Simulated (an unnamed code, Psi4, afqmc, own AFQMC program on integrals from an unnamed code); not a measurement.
# What PBE cost for CNO

CNO (SMILES [N]=C=O) has 3 atoms, and is taken here as neutral and with spin multiplicity 2.

Neighbour distances: C–O 1.17 Å, C–N 1.22 Å. Single points, run with the unnamed code.

| Method | Basis | Energy (hartree) | Correlation energy (hartree) | Wall time | Hardware | Notes |
| --- | --- | --- | --- | --- | --- | --- |
| BLYP | cc-pVTZ (90 functions) | −168.04978 | – | 91 s | 1 thread, Arm Neoverse V1 | unrestricted |
| PBE | cc-pVTZ (90 functions) | −167.88729 | – | 57 s | 1 thread, Arm Neoverse V1 | unrestricted |
| r²SCAN | cc-pVTZ (90 functions) | −167.98404 | – | 46 s | 1 thread, Arm Neoverse V1 | unrestricted |
| HF | cc-pVTZ (90 functions) | −167.19095 | – | 67 s | 1 thread, Arm Neoverse V1 | unrestricted |
| B3LYP | cc-pVTZ (90 functions) | −168.06721 | – | 33 s | 1 thread, Arm Neoverse V1 | unrestricted |
| HSE06 | cc-pVTZ (90 functions) | −167.86992 | – | 32 s | 1 thread, Arm Neoverse V1 | unrestricted |
| PBE0 | cc-pVTZ (90 functions) | −167.87758 | – | 86 s | 1 thread, Arm Neoverse V1 | unrestricted |
| PBE-QIDH | cc-pVTZ (90 functions) | −167.84337 | – | 1.7 min | 1 thread, Arm Neoverse V1 | 3 frozen orbitals; unrestricted |
| MP2 | cc-pVTZ (90 functions) | −167.71106 | −0.52011 | 39 s | 1 thread, Arm Neoverse V1 | 3 frozen orbitals; unrestricted |
| RPA@PBE | cc-pVTZ (90 functions) | −167.97855 | −0.82957 | 1.7 min | 1 thread, Arm Neoverse V1 | 3 frozen orbitals; unrestricted |
| MRCISD+Q(9,8) | aug-cc-pVDZ (69 functions) | −167.62433 | – | 17 s | 1 thread, Arm Neoverse V1 | restricted open-shell |
| CCSD(T) | cc-pVTZ (90 functions) | −167.75052 | −0.55957 | 55 s | 1 thread, Arm Neoverse V1 | 3 frozen orbitals; unrestricted |
| CCSDT | 6-31G (27 functions) | −167.34744 | −0.31208 | 4.2 s | 1 thread, AMD EPYC 7B13 (Zen 3) | 3 frozen orbitals; unrestricted |
| CCSDT(Q) | 6-31G (27 functions) | −167.34930 | −0.31395 | 8.1 s | 1 thread, AMD EPYC 7B13 (Zen 3) | 3 frozen orbitals; unrestricted |
| full CI | STO-3G (15 functions) | −165.10149 | – | 3.0 s | 1 thread, Intel Xeon Platinum 8375C (Ice Lake) | 3 frozen orbitals; unrestricted |

No ratio to PBE/cc-pVTZ is drawn for the higher levels, because of different hardware or settings or searches for a lower state. ⟨S²⟩ of the unrestricted determinant reaches 1.00, against 0.75 for a pure spin state. MP2/cc-pVTZ gives 93 % of the correlation energy of CCSD(T)/cc-pVTZ.

Neighbour distances at the start: C–O 1.17 Å, C–N 1.22 Å. Geometry optimisations, computed with the unnamed code. Settings: unrestricted.

| Method | Basis | Energy (hartree) | Correlation energy (hartree) | Dipole (D) | Wall time | Hardware | Notes |
| --- | --- | --- | --- | --- | --- | --- | --- |
| PBE-D4 | def2-TZVPP (93 functions) | −167.89672 | – | 0.76 | 5.6 s | 2 threads, Arm Neoverse V1 |  |
| r²SCAN-D4 | def2-TZVPP (93 functions) | −167.99070 | – | 0.79 | 9.1 s | 2 threads, Arm Neoverse V1 |  |
| B3LYP-D4 | def2-TZVPP (93 functions) | −168.07634 | – | 0.73 | 6.4 s | 2 threads, Arm Neoverse V1 |  |
| B2PLYP | def2-TZVPP (93 functions) | −167.95694 | – | – | 22 s | 2 threads, Arm Neoverse V1 | 3 frozen orbitals |
| MP2 | def2-TZVPP (93 functions) | −167.71716 | −0.51977 | – | 7.0 s | 1 thread, AMD EPYC 9R45 (Zen 5) | 3 frozen orbitals |
| CCSD(T) | cc-pV(T+d)Z | −167.75091 | −0.56175 | – | 52 s | 4 threads, AMD EPYC 9R45 (Zen 5) | 3 frozen orbitals |

No ratio to PBE-D4/def2-TZVPP is drawn for the higher levels, because of different hardware or settings or possibly different numbers of steps.

Another geometry was used too. Neighbour distances: C–O 1.17 Å, C–N 1.23 Å. Single point, run with afqmc (an in-house AFQMC program). Settings: def2-TZVP (93 functions); unrestricted; 15 correlated electrons; integrals made beforehand; AFQMC/HF (phaseless, with the HF trial state; statistical error 0.68 millihartree) on one NVIDIA H100 GPU and 2 threads of an AMD EPYC 7R13 (Zen 3). Result: energy −167.75826 hartree.

Neighbour distances: C–O 1.17 Å, C–N 1.22 Å. Single points, run with Psi4 1.11. Settings: cc-pVTZ (90 functions); unrestricted.

| Method | Energy (hartree) | Correlation energy (hartree) | Dipole (D) | Hardware | Notes |
| --- | --- | --- | --- | --- | --- |
| PBE | −167.88729 | – | 0.81 | 1 thread, Intel Xeon 6975P-C (Granite Rapids) | also forces |
| r²SCAN | −167.98404 | – | 0.81 | 1 thread, Intel Xeon 6975P-C (Granite Rapids) | also forces |
| HF | −167.19095 | – | 0.78 | 1 thread, AMD EPYC 7R43 (Zen 3) | also forces |
| PBE0 | −167.87758 | – | 0.74 | 1 thread, Intel Xeon 6975P-C (Granite Rapids) | also forces |
| DSD-PBEP86 | −167.79581 | – | – | 1 thread, Intel Xeon Platinum 8259CL (Cascade Lake) | 3 frozen orbitals; density fitting for correlation |
| MP2 | −167.71106 | −0.52011 | – | 1 thread, AMD EPYC 7R43 (Zen 3) | 3 frozen orbitals |
| MP3 | −167.71488 | −0.52393 | – | 1 thread, Intel Xeon Platinum 8259CL (Cascade Lake) | 3 frozen orbitals |
| CCSD | −167.72426 | −0.53331 | – | 1 thread, AMD EPYC 7R43 (Zen 3) | 3 frozen orbitals |

MP2 gives 98 % of the correlation energy of CCSD.

The AFQMC/HF/def2-TZVP run was launched with `afqmc ham --method phaseless --trial hf --walkers 1200 --populations 20 --least-time 40 --time-step 0.005 --steps-per-block 20 --equilibration-blocks 112 --max-blocks 4000 --target-error 0.00069 --factor-cut 1e-05 --start spin_pure --seed 9800 --taylor-order 6`.

Times are wall-clock times, each measured once on a shared host, where other jobs can slow it. The times of the unnamed code are those of a development build of December 2026. Unless noted, its times include a search for a lower state from other starts. Results belong to these settings; their convergence is not shown here.
